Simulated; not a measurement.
How long does CCSD(T) take for B2H3Cl?

B2H3Cl has 6 atoms, and is taken here with a charge of +1 and with spin multiplicity 2. A run at the CCSD(T)/def2-TZVPP level (146 basis functions) took 38 s, on 2 threads of an Arm Neoverse V1. Every run below took under a minute.

Neighbour distances: B–Cl 1.75 Å, B–B 1.65 Å, B–H 1.20 Å. Single points, computed with an electronic-structure code. Settings: unrestricted. Each one ran with 2 threads of an Arm Neoverse V1.

Method     Basis                       Energy (hartree)  Correlation energy (hartree)  Wall time  Notes
PBE-D4     def2-TZVPP (146 functions)  −511.06073        –                             2.7 s
r²SCAN-D4  def2-TZVPP (146 functions)  −511.26763        –                             5.5 s
B3LYP-D4   def2-TZVPP (146 functions)  −511.36505        –                             3.0 s
PBE0-D4    def2-TZVPP (146 functions)  −511.10386        –                             2.8 s
ωB97M-V    def2-TZVPP (146 functions)  −511.26624        –                             9.5 s
B2PLYP     def2-TZVPP (146 functions)  −511.14241        –                             4.4 s      7 frozen orbitals
MP2        def2-QZVPP (274 functions)  −510.66447        −0.38600                      17 s       7 frozen orbitals
CCSD(T)    def2-TZVPP (146 functions)  −510.69014        −0.42691                      38 s       7 frozen orbitals

No ratio to PBE-D4/def2-TZVPP is drawn for the higher levels, because of different settings or searches for a lower state.

The CCSD(T)/def2-TZVPP run was launched with:
    dft run in.yaml --threads 2 --pin off --events-out ev --progress --plain --max-ram 4352MiB

Each time is the wall time of a single run on a host shared with other jobs, which makes it rough. The program was a development build of December 2026, and later builds may differ in speed. Unless noted, its times include a search for a lower state from other starts. The results hold for the settings shown, and need not be converged.
